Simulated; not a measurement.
Ir4Pt: results and run times by method

The system is a crystal of composition Ir4Pt. A run at the r²SCAN level (5 atoms, 12×12×4 k mesh) needed 21 s, on 1 thread of an Intel Xeon Platinum 8488C (Sapphire Rapids). Every run below took under a minute.

Cell: 5 atoms, space group P-3m1, edges of 2.756, 2.756 and 11.204 Å, angles of 90°, 90° and 120°, 14.75 Å³ per atom. Single points with forces and stress, run with an electronic-structure code. Settings: a 12×12×4 k mesh; no spin polarisation. Hardware for each run: 1 thread of an Intel Xeon Platinum 8488C (Sapphire Rapids).

Method  Basis        Gap (eV)  Pressure (GPa)  Largest force (eV/Å)  Wall time  Notes
PBE     PAW, 420 eV  none      0.0             0.000                 53 s       also bands on a path, DOS, Bader charges and populations
r²SCAN  PAW, 500 eV  none      −7.1            0.063                 21 s

No ratio is drawn from the two times, since the runs differ in settings.

The r²SCAN run was launched with:
    dft run input.yaml --threads 1 --pin off --max-ram 2560MiB --backend cpu --events-out ev --progress --plain --runs-dir out

Each time is the wall time of a single run on a shared host, where other jobs can slow it. The times of the program are those of a development build of December 2026. Results belong to these settings; their convergence is not shown here.
